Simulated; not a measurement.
# The cost of calculations on SiNH2OF2

SiNH2OF2 has 7 atoms, and is taken here as neutral and with spin multiplicity 2. A run at the r²SCAN-D4/def2-SVP level (84 basis functions) needed 2.5 s, on 1 thread of an Intel Xeon 6975P-C (Granite Rapids). Every run below took under ten seconds.

Neighbour distances include: Si–F 1.60 Å, Si–O 1.61 Å, Si–N 1.61 Å, F–H 0.95 Å. No bond of normal length joins HF and SiNHOF, which come within 1.68 Å. Single points, computed with an electronic-structure code. Settings: unrestricted. Each one ran with 1 thread of an Intel Xeon 6975P-C (Granite Rapids).

| Method | Basis | Energy (hartree) | Wall time | Notes |
| --- | --- | --- | --- | --- |
| r²SCAN-D4 | def2-SVP (84 functions) | −619.80775 | 2.5 s | no search from other starts |
| HF | STO-3G (31 functions) | −610.30097 | 0.32 s |  |

No cost ratio is given, since the runs differ in settings. ⟨S²⟩ of the unrestricted determinant reaches 1.18, against 0.75 for a pure spin state.

The r²SCAN-D4/def2-SVP run was launched with `dft run input.yaml --threads 1 --pin off --max-ram 2610MiB --events-out events.jsonl --progress --plain --runs-dir runs`.

Times are wall-clock times, each measured once on a host shared with other jobs, which makes it rough. The times of the program are those of a development build of December 2026. Unless noted, its times include a search for a lower state from other starts. The results hold for the settings shown, and need not be converged.
